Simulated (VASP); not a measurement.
# How long does r²SCAN take for RePb3?

The system is a crystal of composition RePb3. A run at the r²SCAN level (4 atoms, 7×7×7 k mesh) finished in 4.9 min in VASP, with 1 MPI rank on an Intel Xeon.

Starting cell: 4 atoms, space group Pm-3m, edges of 4.710 Å, angles of 90°, 26.12 Å³ per atom. Relaxation of cell and atoms, computed with VASP 6.6.1. Settings: plane waves to 600 eV with PAW (Pb_d, Re); a 10×10×10 k mesh; no spin polarisation. PBE took 34 min with 1 MPI rank on an Intel Xeon Platinum 8259CL (Cascade Lake). Result: relaxed volume 25.15 Å³/atom, no gap.

Another cell: 4 atoms, space group Pm-3m, edges of 4.670 Å, angles of 90°, 25.47 Å³ per atom. Single point, run with VASP 6.6.1. Settings: plane waves to 660 eV with PAW (Pb_d, Re); a 7×7×7 k mesh; no spin polarisation. r²SCAN took 4.9 min with 1 MPI rank on an Intel Xeon. Result: no gap, pressure −3.0 GPa.

The time of r²SCAN includes a first step with PBE, which took 94 s.

Each step of the r²SCAN run was launched with `mpirun -np 1 vasp_std > vasp.out`.

Each time is the wall time of a single run on a host shared with other jobs, which makes it rough. The results hold for the settings shown, and need not be converged.
